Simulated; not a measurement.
# CH4AlClGa: results and run times by method

CH4AlClGa has 8 atoms, and is taken here as neutral and with spin multiplicity 2. A run at the r²SCAN-D4/def2-SVP level (102 basis functions) finished in 1.3 s, on 2 threads of an AMD EPYC 9R45 (Zen 5). Every run below took under ten seconds.

Neighbour distances include: Ga–C 2.24 Å, Al–Cl 2.02 Å, Al–C 1.97 Å, Al–H 1.54 Å. No bond of normal length joins CH3AlClGa and H, which come within 1.92 Å. Single points, computed with an electronic-structure code. Settings: unrestricted. Each run used 2 threads of an AMD EPYC 9R45 (Zen 5).

| Method | Basis | Energy (hartree) | Wall time | Notes |
| --- | --- | --- | --- | --- |
| r²SCAN-D4 | def2-SVP (102 functions) | −2667.40710 | 1.3 s | no search from other starts |
| HF | STO-3G (45 functions) | −2634.32848 | 2.5 s |  |

No cost ratio is given, since the runs differ in settings. ⟨S²⟩ of the unrestricted determinant reaches 1.76, against 0.75 for a pure spin state.

The r²SCAN-D4/def2-SVP run was launched with `dft run input.yaml --threads 2 --pin off --max-ram 4350MiB --events-out events.jsonl --progress --plain --runs-dir runs`.

Times are wall-clock times, each measured once on a shared host, where other jobs can slow it. The times of the program are those of a development build of December 2026. Unless noted, its times include a search for a lower state from other starts. Results belong to these settings; their convergence is not shown here.
